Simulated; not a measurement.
# C5H5ClO3 at 2 levels of theory: results, times and hardware

C5H5ClO3 (SMILES O=CC1(CCl)COC1=O) has 14 atoms, and is taken here as neutral and with spin multiplicity 1. A run at the r²SCAN-D4/def2-SVP level (155 basis functions) needed 2.6 s, on 4 threads of an Arm Neoverse V1.

Neighbour distances: C–Cl 1.79 Å, C–O 1.18 to 1.44 Å, C–C 1.50 to 1.56 Å, C–H 1.09 to 1.10 Å. Single points, computed with an electronic-structure code. Each run used 4 threads of an Arm Neoverse V1.
- r²SCAN-D4 (def2-SVP, 155 functions; no search from other starts): 2.6 s; energy −878.67757 hartree
- HF (STO-3G, 54 functions): 0.30 s; energy −865.99574 hartree

No ratio is drawn from the two times, since the runs differ in settings.

The r²SCAN-D4/def2-SVP run was launched with `dft run input.yaml --threads 4 --pin off --max-ram 7830MiB --events-out events.jsonl --progress --plain --runs-dir runs`.

Times are wall-clock times, each measured once on a shared host, where other jobs can slow it. The times of the program are those of a development build of December 2026. Unless noted, its times include a search for a lower state from other starts. The results hold for the settings shown, and need not be converged.
